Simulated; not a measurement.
# The cost of calculations on CH3BOSi

CH3BOSi has 7 atoms, and is taken here as neutral and with spin multiplicity 1. A run at the CCSD(T)/def2-TZVPP level (177 basis functions) took 12 s, on 2 threads of an AMD EPYC 9R45 (Zen 5). Every run below took under a minute.

Neighbour distances include: Si–O 1.62 Å, B–Si 1.83 Å, B–C 1.32 Å, Si–H 1.48 Å. Single points, computed with an electronic-structure code. Settings: def2-TZVPP (177 functions). Each run used 2 threads of an AMD EPYC 9R45 (Zen 5).

| Method | Energy (hartree) | Correlation energy (hartree) | HOMO–LUMO gap (eV) | Wall time | Notes |
| --- | --- | --- | --- | --- | --- |
| PBE-D4 | −429.13886 | – | – | 0.70 s |  |
| r²SCAN-D4 | −429.34861 | – | – | 1.1 s |  |
| B3LYP-D4 | −429.48873 | – | – | 0.95 s |  |
| PBE0-D4 | −429.16257 | – | 3.54 | 0.85 s |  |
| ωB97M-V | −429.37475 | – | – | 2.6 s |  |
| CCSD(T) | −428.72181 | −0.66859 | – | 12 s | 8 frozen orbitals |

At the same numerical settings on the same kind of machine, ωB97M-V took about 2.5 times as long as r²SCAN-D4, and CCSD(T) about 11 times. No ratio to r²SCAN-D4 is drawn for B3LYP-D4 or PBE0-D4, because of a very short run.

The CCSD(T) run was launched with `dft run in.yaml --threads 2 --pin off --events-out ev --progress --plain --max-ram 4352MiB`.

Each time is the wall time of a single run on a host shared with other jobs, which makes it rough. The program was a development build of December 2026, and later builds may differ in speed. Unless noted, its times include a search for a lower state from other starts. The results hold for the settings shown, and need not be converged.
